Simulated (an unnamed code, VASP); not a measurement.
The cost of calculations on ThO2

The system is a crystal of composition ThO2.

Cell: 3 atoms, space group Fm-3m, edges of 3.957 Å, angles of 60°, 14.60 Å³ per atom. Single points with forces and stress, run with the unnamed code. Settings: an 8×8×8 k mesh; no spin polarisation. Each one ran with 4 threads of an Intel Xeon Platinum 8488C (Sapphire Rapids).

Method         Basis        Gap (eV)  Pressure (GPa)  Wall time
PBE            PAW, 420 eV  4.50      2.0             0.67 s
revPBE-D3(BJ)  PAW, 420 eV  4.55      −0.9            0.69 s
r²SCAN+rVV10   PAW, 500 eV  4.91      −0.9            2.2 s

No ratio to PBE is drawn for r²SCAN+rVV10, since the runs differ in settings.

Another cell: 3 atoms, space group Fm-3m, edges of 3.997 Å, angles of 60°, 15.06 Å³ per atom. Single point with fields on a grid, computed with VASP 6.6.1. Settings: plane waves to 520 eV with PAW (O, Th); a 6×6×6 k mesh; no spin polarisation. HSE06 result: gap 6.22 eV, pressure −7.0 GPa.

Each step of the HSE06 run was launched with:
    mpirun -np 1 vasp_std > vasp.out

Times are wall-clock times, each measured once on a shared host, where other jobs can slow it. The unnamed code was a development build of December 2026, and later builds may differ in speed. Gaps are read on the k mesh, which can miss the band edges. Results belong to these settings; their convergence is not shown here.
